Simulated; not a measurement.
# C2H4CuN2O2: results and run times by method

C2H4CuN2O2 has 11 atoms, and is taken here as neutral and with spin multiplicity 2. A run at the CCSD(T)/def2-SVP level (135 basis functions) took 36 s, on 4 threads of an AMD EPYC 9R45 (Zen 5), building on an earlier run. Every run below took under a minute.

Neighbour distances: Cu–O 2.06 Å, Cu–C 1.95 Å, C–N 1.16 Å, O–H 0.97 Å. Single points, computed with an electronic-structure code. Settings: unrestricted; no search from other starts. Hardware for each run: 4 threads of an AMD EPYC 9R45 (Zen 5).

| Method | Basis | Energy (hartree) | Correlation energy (hartree) | Dipole (D) | Wall time | Notes |
| --- | --- | --- | --- | --- | --- | --- |
| PBE-D4 | def2-TZVP (255 functions) | −1978.60797 | – | – | 1.9 s | started from an earlier run |
| revPBE-D4 | def2-TZVP (255 functions) | −1979.04865 | – | – | 1.9 s | started from an earlier run |
| r²SCAN-D4 | def2-TZVP (255 functions) | −1979.04174 | – | – | 3.6 s | started from an earlier run |
| HF | 6-31G (89 functions) | −1975.27420 | – | – | 0.70 s |  |
| CAM-B3LYP-D4 | def2-TZVP (255 functions) | −1979.20099 | – | – | 4.8 s | started from an earlier run |
| PBE0-D4 | def2-TZVP (255 functions) | −1978.59783 | – | 0.63 | 4.7 s | started from an earlier run; also forces |
| ωB97X-V | def2-TZVP (255 functions) | −1978.94984 | – | – | 8.0 s | started from an earlier run |
| MP2 | def2-TZVP (255 functions) | −1977.34060 | −1.52766 | – | 3.5 s | 15 frozen orbitals; started from an earlier run |
| RPA@PBE | def2-TZVP (255 functions) | −1977.97810 | −2.34306 | – | 3.9 s | 15 frozen orbitals; started from an earlier run |
| CCSD(T) | def2-SVP (135 functions) | −1976.43613 | −1.26193 | – | 36 s | 15 frozen orbitals; started from an earlier run |

No ratio to PBE-D4/def2-TZVP is drawn for the higher levels, because of different settings or a start from an earlier run.

The CCSD(T)/def2-SVP run was launched with `dft run in.yaml --threads 4 --pin off --events-out ev --progress --plain --max-ram 4787MiB`.

Times are wall-clock times, each measured once on a host shared with other jobs, which makes it rough. The times of the program are those of a development build of December 2026. Results belong to these settings; their convergence is not shown here.
